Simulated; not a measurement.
# How long does r²SCAN take for CH4SeSi2?

CH4SeSi2 has 8 atoms, and is taken here as neutral and with spin multiplicity 1. A run at the r²SCAN-D4/def2-SVP level (102 basis functions) needed 2.4 s, on 1 thread of an Intel Xeon Platinum 8375C (Ice Lake). Every run below took under ten seconds.

Neighbour distances include: Si–Se 2.15 Å, Si–Si 2.36 Å, Si–C 1.76 Å, Si–H 1.47 Å. Single points, run with an electronic-structure code. Hardware for each run: 1 thread of an Intel Xeon Platinum 8375C (Ice Lake).
- r²SCAN-D4 (def2-SVP, 102 functions; no search from other starts): 2.4 s; energy −3020.39221 hartree
- HF (STO-3G, 45 functions): 0.49 s; energy −2984.33481 hartree

No cost ratio is given, since the runs differ in settings.

The r²SCAN-D4/def2-SVP run was launched with `dft run input.yaml --threads 1 --pin off --max-ram 2610MiB --events-out events.jsonl --progress --plain --runs-dir runs`.

Times are wall-clock times, each measured once on a shared host, where other jobs can slow it. The program was a development build of December 2026, and later builds may differ in speed. Unless noted, its times include a search for a lower state from other starts. Results belong to these settings; their convergence is not shown here.
